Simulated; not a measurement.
# WAl3B2: results and run times by method

The system is a crystal of composition WAl3B2. A run at the r²SCAN level (6 atoms, 12×12×4 k mesh) took 24 s, on 1 thread of an Arm Neoverse V2. Every run below took under five minutes.

Cell: 6 atoms, space group P3m1, edges of 2.973, 2.973 and 9.917 Å, angles of 90°, 90° and 120°, 12.65 Å³ per atom. Single points with forces and stress, computed with an electronic-structure code. Settings: a 12×12×4 k mesh; no spin polarisation. Each one ran with 1 thread of an Arm Neoverse V2.
- PBE (plane waves to 420 eV with PAW; also bands on a path, DOS, Bader charges, populations and fields on a grid): 1.8 min; no gap, pressure 0.0 GPa, largest force 0.002 eV/Å
- r²SCAN (plane waves to 500 eV with PAW): 24 s; no gap, pressure −3.3 GPa, largest force 0.078 eV/Å

No ratio is drawn from the two times, since the runs differ in settings.

The r²SCAN run was launched with `dft run input.yaml --threads 1 --pin off --max-ram 2560MiB --backend cpu --events-out ev --progress --plain --runs-dir out`.

Times are wall-clock times, each measured once on a shared host, where other jobs can slow it. The program was a development build of December 2026, and later builds may differ in speed. Results belong to these settings; their convergence is not shown here.
